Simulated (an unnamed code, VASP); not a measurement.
Al30Si: results and run times by method

The system is a supercell of composition Al30Si. A relaxation of the atoms at the r²SCAN level (31 atoms, 2×2×2 k mesh) took 20 s in the unnamed code, on 4 threads of an Intel Xeon 6975P-C (Granite Rapids).

Starting cell: 31 atoms, edges of 8.100 Å, angles of 90°, 17.14 Å³ per atom. Relaxation of the atoms, run with the unnamed code. Further output: fields on a grid. Settings: plane waves to 500 eV with PAW (an earlier set); a 2×2×2 k mesh; no spin polarisation. r²SCAN took 20 s on 4 threads of an Intel Xeon 6975P-C (Granite Rapids). Result: no gap.

Starting cell: 31 atoms, edges of 8.100 Å, angles of 90°, 17.14 Å³ per atom. Its atoms' positions may differ from those above. Relaxation of the atoms, run with VASP 6.6.1. Settings: plane waves to 450 eV with PAW (Al, Si); a 2×2×2 k mesh; no spin polarisation; PBE. Result: no gap.

The r²SCAN run was launched with:
    dft run input.yaml --threads 4 --pin off --max-ram 10240MiB --backend cpu --events-out ev --progress --plain --runs-dir out

Times are wall-clock times, each measured once on a host shared with other jobs, which makes it rough. The times of the unnamed code are those of a development build of December 2026. The results hold for the settings shown, and need not be converged.
